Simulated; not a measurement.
# How long does CCSD(T) take for C4H7BGe?

C4H7BGe (SMILES [GeH3][C]1=CC=CB1) has 13 atoms, and is taken here as neutral and with spin multiplicity 1. A run at the CCSD(T)/def2-SVP level (137 basis functions) needed 44 s, on 2 threads of an Arm Neoverse V2. Every run below took under a minute.

Neighbour distances include: Ge–C 1.93 Å, C–C 1.35 to 1.51 Å, B–C 1.58 to 1.60 Å, Ge–H 1.54 Å. Single points, computed with an electronic-structure code. Each run used 2 threads of an Arm Neoverse V2.
- MP2 (def2-TZVPP, 301 functions; 14 frozen orbitals): 16 s; energy −2256.57663 hartree, correlation energy −0.97895 hartree
- CCSD(T) (def2-SVP, 137 functions; 14 frozen orbitals): 44 s; energy −2256.05086 hartree, correlation energy −0.91104 hartree

No cost ratio is given, since the runs differ in settings.

Another geometry was used too. Neighbour distances include: Ge–C 1.93 Å, C–C 1.34 to 1.48 Å, B–C 1.57 to 1.58 Å, Ge–H 1.50 Å. Single point, computed with an electronic-structure code. Settings: def2-SVP (137 functions); no search from other starts. r²SCAN-D4 took 3.3 s on 2 threads of an Arm Neoverse V2. Result: energy −2257.89567 hartree, HOMO–LUMO gap 1.93 eV.

The CCSD(T)/def2-SVP run was launched with `dft run input.yaml --threads 2 --pin off --max-ram 5220MiB --events-out events.jsonl --progress --plain --runs-dir runs`.

Each time is the wall time of a single run on a shared host, where other jobs can slow it. The program was a development build of December 2026, and later builds may differ in speed. Unless noted, its times include a search for a lower state from other starts. The results hold for the settings shown, and need not be converged.
